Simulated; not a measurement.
# What PBE and r²SCAN cost for YZr31O64

The system is a supercell of composition YZr31O64 with a charge of +1 per cell. A run at the r²SCAN level (96 atoms, 1×1×1 k mesh) took 18 s, on 8 threads of an Intel Xeon Platinum 8259CL (Cascade Lake).

Cell: 96 atoms, edges of 10.241, 10.241 and 10.568 Å, angles of 90°, 11.55 Å³ per atom. Single points with forces, run with an electronic-structure code. Settings: a 1×1×1 k mesh; no spin polarisation. Each run used 8 threads of an Intel Xeon Platinum 8259CL (Cascade Lake).

| Method | Basis | Gap (eV) | Largest force (eV/Å) | Wall time | Notes |
| --- | --- | --- | --- | --- | --- |
| PBE | PAW (an earlier set), 420 eV | 0.22 | 0.017 | 4.6 s | started from an earlier run |
| r²SCAN | PAW (an earlier set), 500 eV | 0.23 | 0.080 | 18 s |  |

No ratio is drawn from the two times, since the runs differ in settings.

The r²SCAN run was launched with `dft run input.yaml --threads 8 --pin off --max-ram 19783MiB --backend cpu --events-out ev --progress --plain --runs-dir out`.

Each time is the wall time of a single run on a shared host, where other jobs can slow it. The program was a development build of December 2026, and later builds may differ in speed. Gaps lie between the cell's highest filled and lowest empty level on the k mesh. Results belong to these settings; their convergence is not shown here.
